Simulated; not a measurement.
# The cost of calculations on C4H5NSi

C4H5NSi (SMILES N#CCC#C[SiH3]) has 11 atoms, and is taken here as neutral and with spin multiplicity 1. A run at the CCSD(T)/def2-SVP level (113 basis functions) took 28 s, on 2 threads of an AMD EPYC (Zen 3).

Neighbour distances include: Si–C 1.83 Å, C–N 1.16 Å, C–C 1.22 to 1.47 Å, Si–H 1.49 Å. Single points, run with an electronic-structure code. Each one ran with 2 threads of an AMD EPYC (Zen 3).

| Method | Basis | Energy (hartree) | Correlation energy (hartree) | Wall time | Notes |
| --- | --- | --- | --- | --- | --- |
| MP2 | def2-TZVPP (267 functions) | −498.71202 | −0.92419 | 21 s | 10 frozen orbitals |
| CCSD(T) | def2-SVP (113 functions) | −498.28621 | −0.83835 | 28 s | 10 frozen orbitals |

No ratio is drawn from the two times, since the runs differ in settings.

Another geometry was used too. Neighbour distances include: Si–C 1.85 Å, C–N 1.14 Å, C–C 1.20 to 1.46 Å, Si–H 1.46 to 1.47 Å. Single point, run with an electronic-structure code. Settings: def2-SVP (113 functions); no search from other starts. r²SCAN-D4 took 3.9 s on 2 threads of an AMD EPYC (Zen 3). Result: energy −499.18378 hartree, HOMO–LUMO gap 6.32 eV.

The CCSD(T)/def2-SVP run was launched with `dft run input.yaml --threads 2 --pin off --max-ram 5220MiB --events-out events.jsonl --progress --plain --runs-dir runs`.

Each time is the wall time of a single run on a host shared with other jobs, which makes it rough. The times of the program are those of a development build of December 2026. Unless noted, its times include a search for a lower state from other starts. The results hold for the settings shown, and need not be converged.
